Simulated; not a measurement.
# The cost of calculations on ZnS

The system is a periodic cell of composition ZnS. A run at the HSE06 level (96 atoms, 1×1×1 shifted k mesh) needed 94 s, on one NVIDIA GB300 GPU and 8 threads of an Arm Neoverse V2.

Cell: 96 atoms, space group P6_3mc, edges of 11.347, 13.102 and 12.415 Å, angles of 90°, 19.23 Å³ per atom. Single points with forces, populations and analysis of states, run with an electronic-structure code. Settings: a 1×1×1 shifted k mesh; no spin polarisation; symmetry off. Each one ran with one NVIDIA GB300 GPU and 8 threads of an Arm Neoverse V2.

| Method | Basis | Gap (eV) | Largest force (eV/Å) | Wall time | Notes |
| --- | --- | --- | --- | --- | --- |
| PBEsol | PAW, 420 eV | 3.05 | 0.006 | 6.6 s | also stress |
| r²SCAN | PAW, 500 eV | 3.71 | 0.005 | 10 s |  |
| HSE06 | PAW, 420 eV | 4.41 | 0.005 | 94 s |  |

No ratio to PBEsol is drawn for r²SCAN or HSE06, since the runs differ in settings. The gap is 1.36 eV wider with HSE06 than with PBEsol.

The HSE06 run was launched with `dft run in.yaml --threads 8 --pin off --max-ram 118750MiB --runs-dir r --events-out ev --progress --plain --backend cuda --devices 0,`.

Times are wall-clock times, each measured once on a host shared with other jobs, which makes it rough. Other jobs may have used the GPU too. The times of the program are those of a development build of December 2026. Gaps are read on the k mesh, which can miss the band edges. The results hold for the settings shown, and need not be converged.
